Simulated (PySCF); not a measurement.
# C6H7NO2 at 2 levels of theory: results, times and hardware

C6H7NO2 (SMILES CC(=O)C(C#N)=C(C)O) has 16 atoms, and is taken here as neutral and with spin multiplicity 1. An NMR calculation at the B3LYP/pcSseg-1 level (188 basis functions) finished in 26 s in PySCF, on 1 thread of an Intel Xeon at 2.8 GHz. Every run below took under a minute.

Neighbour distances include: C–O 1.23 to 1.31 Å, C–N 1.15 Å, C–C 1.38 to 1.50 Å, O–H 1.01 Å. NMR calculation, run with PySCF 2.14.0 (with in-house routines). Settings: pcSseg-1 (188 functions); density fitting. B3LYP took 26 s on 1 thread of an Intel Xeon at 2.8 GHz. Result: mean C shielding 68.6 ppm, mean H shielding 27.56 ppm, HOMO–LUMO gap 5.22 eV.

Another geometry was used too. Neighbour distances include: C–O 1.24 to 1.29 Å, C–N 1.16 Å, C–C 1.40 to 1.50 Å, O–H 1.03 Å. NMR calculation, computed with PySCF 2.14.0 (with in-house routines). Settings: pcSseg-1 (188 functions); density fitting; continuum solvent, acetone. PBE took 18 s on 1 thread of an Arm Neoverse V2. Result: mean C shielding 68.3 ppm, mean H shielding 26.56 ppm, HOMO–LUMO gap 3.70 eV.

Times are wall-clock times, each measured once on a shared host, where other jobs can slow it. The results hold for the settings shown, and need not be converged.
